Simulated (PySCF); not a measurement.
How long does PBE0 take for C4H6NO?

C4H6NO (SMILES CC(C#N)C[O-]) has 12 atoms, and is taken here with a charge of −1 and with spin multiplicity 1. An NMR calculation at the PBE0/pcSseg-1 level (132 basis functions) finished in 14 s in PySCF, on 1 thread of an Arm Neoverse V2. Every run below took under a minute.

Neighbour distances: C–O 1.29 Å, C–N 1.16 Å, C–C 1.41 to 1.66 Å, C–H 1.09 to 1.14 Å. NMR calculations, computed with PySCF 2.14.0 (with in-house routines). Settings: pcSseg-1 (132 functions); density fitting. Each one ran with 1 thread of an Arm Neoverse V2.

Method  Mean C shielding (ppm)  Mean H shielding (ppm)  HOMO–LUMO gap (eV)  Wall time  Notes
B97-2   116.7                   29.00                   5.13                10 s       also field gradients
PBE0    116.5                   28.90                   5.41                14 s       also field gradients and fields on a grid
X3LYP   110.6                   28.96                   5.02                6.6 s

No ratio to B97-2 is drawn for PBE0 or X3LYP, since the runs differ in settings.

Times are wall-clock times, each measured once on a shared host, where other jobs can slow it. The results hold for the settings shown, and need not be converged.
